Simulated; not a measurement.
# CH5GeO at 11 levels of theory: results, times and hardware

CH5GeO (SMILES [CH3][GeH2][O]) has 8 atoms, and is taken here as neutral and with spin multiplicity 2. A run at the CCSD(T)/def2-TZVPP level (180 basis functions) needed 6.5 s, on one NVIDIA H100 GPU and 2 threads of an AMD EPYC 7R13 (Zen 3). Every run below took under a minute.

Neighbour distances: Ge–O 1.80 Å, Ge–C 1.95 Å, Ge–H 1.54 Å, C–H 1.09 Å. Single points, computed with an electronic-structure code. Settings: unrestricted.

| Method | Basis | Energy (hartree) | Correlation energy (hartree) | Dipole (D) | Wall time | Hardware | Notes |
| --- | --- | --- | --- | --- | --- | --- | --- |
| LDA | def2-TZVPP (180 functions) | −2189.21242 | – | – | 6.5 s | 2 threads, AMD EPYC 7R13 (Zen 3) |  |
| revPBE-D4 | def2-TZVPP (180 functions) | −2193.14328 | – | – | 14 s | 2 threads, AMD EPYC 7R13 (Zen 3) |  |
| B97M-V | def2-TZVPP (180 functions) | −2192.91987 | – | – | 32 s | 2 threads, AMD EPYC 7R13 (Zen 3) |  |
| r²SCAN-D4 | def2-TZVPP (180 functions) | −2193.25811 | – | 2.48 | 38 s | 2 threads, AMD EPYC 7R13 (Zen 3) | also forces |
| HSE06-D4 | def2-TZVPP (180 functions) | −2192.92991 | – | – | 16 s | 2 threads, AMD EPYC 7R13 (Zen 3) |  |
| PBE0-D4 | def2-TZVPP (180 functions) | −2192.93592 | – | – | 15 s | 2 threads, AMD EPYC 7R13 (Zen 3) |  |
| ωB97X-V | def2-TZVPP (180 functions) | −2193.09827 | – | – | 36 s | 2 threads, AMD EPYC 7R13 (Zen 3) |  |
| B2PLYP | def2-TZVPP (180 functions) | −2192.86779 | – | – | 22 s | 2 threads, AMD EPYC 7R13 (Zen 3) | 11 frozen orbitals |
| MP2 | def2-QZVPP (353 functions) | −2191.99444 | −0.91717 | – | 7.5 s | 1 × NVIDIA H100 + 2 threads, AMD EPYC 7R13 (Zen 3) | 11 frozen orbitals |
| RPA@PBE | def2-TZVPP (180 functions) | −2192.02158 | −1.05920 | – | 14 s | 2 threads, AMD EPYC 7R13 (Zen 3) | 11 frozen orbitals |
| CCSD(T) | def2-TZVPP (180 functions) | −2191.71189 | −0.68241 | – | 6.5 s | 1 × NVIDIA H100 + 2 threads, AMD EPYC 7R13 (Zen 3) | 11 frozen orbitals |

No ratio to LDA/def2-TZVPP is drawn for the higher levels, because of different hardware or settings or searches for a lower state.

The CCSD(T)/def2-TZVPP run was launched with `dft run in.yaml --threads 2 --pin off --events-out ev --progress --plain --max-ram 22528MiB --backend cuda --devices 0, --max-vram 18GiB`.

Each time is the wall time of a single run on a shared host, where other jobs can slow it. Other jobs may have used the GPU too. The program was a development build of December 2026, and later builds may differ in speed. Unless noted, its times include a search for a lower state from other starts. The results hold for the settings shown, and need not be converged.
